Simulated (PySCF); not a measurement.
# CH5ClOSi2 at 6 levels of theory: results, times and hardware

CH5ClOSi2 has 10 atoms, and is taken here as neutral and with spin multiplicity 1. A run at the CCSD(T)/6-31G level (67 basis functions) finished in 15 s in PySCF, on 1 thread of an Intel Xeon at 2.5 GHz (Skylake/Cascade Lake).

Neighbour distances include: Si–Si 2.60 Å, C–Cl 1.78 Å, Si–O 1.66 Å, Si–C 1.93 Å. Single points, run with PySCF 2.14.0. Hardware for each run: 1 thread of an Intel Xeon at 2.5 GHz (Skylake/Cascade Lake).
- BP86 (3-21G, 67 functions; also forces): 52 s; energy −1149.69234 hartree, HOMO–LUMO gap 5.11 eV, dipole 1.42 D
- HF (def2-SVP, 107 functions; also forces): 30 s; energy −1152.63939 hartree, HOMO–LUMO gap 13.21 eV, dipole 1.35 D
- B3LYP (6-31G*, 97 functions; Cartesian functions; also forces): 1.8 min; energy −1155.56758 hartree, HOMO–LUMO gap 6.38 eV, dipole 1.34 D
- PBE0 (def2-SVP, 107 functions; also forces): 89 s; energy −1154.62643 hartree, HOMO–LUMO gap 6.85 eV, dipole 1.17 D
- MP2 (def2-SVP, 107 functions; 17 frozen orbitals; also forces): 63 s; energy −1153.27859 hartree, correlation energy −0.63920 hartree
- CCSD(T) (6-31G, 67 functions; 17 frozen orbitals): 15 s; energy −1153.21596 hartree, correlation energy −0.40016 hartree

With matching settings and hardware, MP2/def2-SVP took about 0.70 times as long as PBE0/def2-SVP. A ratio under one can come from fewer iterations or a quieter host. No ratio to PBE0/def2-SVP is drawn for CCSD(T)/6-31G, since the runs differ in settings.

The CCSD(T)/6-31G run was launched with `OMP_NUM_THREADS=1 python calc.py`.

Times are wall-clock times, each measured once on a host shared with other jobs, which makes it rough. The results hold for the settings shown, and need not be converged.
